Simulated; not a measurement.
# What PBE and HSE06 cost for AlSi23O47

The system is a supercell of composition AlSi23O47 with a charge of +1 per cell. A run at the HSE06 level (71 atoms, 1×1×1 shifted k mesh) finished in 3.2 min, on 7 threads of an Arm Neoverse V2. Every run below took under five minutes.

Cell: 71 atoms, edges of 9.902, 9.902 and 10.886 Å, angles of 90°, 90° and 120°, 13.02 Å³ per atom. Single points with forces, populations and analysis of states, computed with an electronic-structure code. Settings: no spin polarisation.

| Method | Basis | k mesh | Gap (eV) | Largest force (eV/Å) | Wall time | Hardware | Notes |
| --- | --- | --- | --- | --- | --- | --- | --- |
| PBE | PAW, 420 eV | 1×1×1 shifted | 5.48 | 0.217 | 13 s | 1 × NVIDIA H100 + 4 threads, AMD EPYC 7R13 (Zen 3) | symmetry off |
| PBEsol | PAW, 420 eV | 1×1×1 | 4.91 | 0.028 | 15 s | 1 × NVIDIA H100 + 4 threads, AMD EPYC 7R13 (Zen 3) |  |
| r²SCAN | PAW, 500 eV | 1×1×1 shifted | 6.20 | 0.402 | 18 s | 1 × NVIDIA H100 + 4 threads, AMD EPYC 7R13 (Zen 3) | symmetry off |
| HSE06 | PAW, 420 eV | 1×1×1 shifted | 7.36 | 0.576 | 3.2 min | 7 threads, Arm Neoverse V2 | symmetry off |
| HSE06 | PAW, 420 eV | 1×1×1 | 6.83 | 0.578 | 31 s | 1 × NVIDIA H100 + 4 threads, AMD EPYC 7R13 (Zen 3) |  |

No ratio to PBE is drawn for r²SCAN, HSE06 (CPU) or HSE06 (GPU), since the runs differ in hardware or settings. The gap is 1.88 eV wider with HSE06 (CPU) than with PBE.

The HSE06 (GPU) run was launched with `dft run in.yaml --threads 4 --pin off --max-ram 61750MiB --runs-dir r --events-out ev --progress --plain --backend cuda --devices 0, --max-vram 37GiB`.

Each time is the wall time of a single run on a shared host, where other jobs can slow it. Other jobs may have used the GPU too. The times of the program are those of a development build of December 2026. Gaps lie between the cell's highest filled and lowest empty level on the k mesh. The 1×1×1 mesh is coarse, and a denser one would cost more. The results hold for the settings shown, and need not be converged.
